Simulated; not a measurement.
# WSiH8OF2: results and run times by method

WSiH8OF2 has 13 atoms, and is taken here as neutral and with spin multiplicity 1. A geometry optimisation at the PBE0-D4/def2-SVP level (132 basis functions) took 40 s, on 4 threads of an Intel Xeon 6975P-C (Granite Rapids). Every run below took under five minutes.

Neighbour distances at the start include: W–F 1.86 to 1.87 Å, Si–O 1.68 Å, W–H 1.66 to 1.71 Å, Si–H 1.49 Å. No bond of normal length joins WH4F2 and SiH4O, which come within 1.87 Å. Geometry optimisation, computed with an electronic-structure code. Settings: def2-SVP (132 functions); core potential. PBE0-D4 took 40 s on 4 threads of an Intel Xeon 6975P-C (Granite Rapids). Result: energy −635.65043 hartree, dipole 4.56 D.

Neighbour distances at the start include: W–F 1.88 to 1.89 Å, Si–O 1.71 Å, W–H 1.67 to 1.70 Å, Si–H 1.50 to 1.51 Å. No bond of normal length joins WH4F2 and SiH4O, which come within 2.13 Å. Geometry optimisation, run with an electronic-structure code. Settings: def2-SVP (132 functions); core potential. PBE-D4 took 1.8 min on 4 threads of an Arm Neoverse V1. Result: energy −635.67678 hartree, dipole 5.59 D.

The PBE0-D4 run was launched with `dft run input.yaml --threads 4 --pin off --max-ram 5120MiB --backend cpu --events-out ev --progress --plain --runs-dir out`.

Times are wall-clock times, each measured once on a host shared with other jobs, which makes it rough. The program was a development build of December 2026, and later builds may differ in speed. Unless noted, its times include a search for a lower state from other starts. The results hold for the settings shown, and need not be converged.
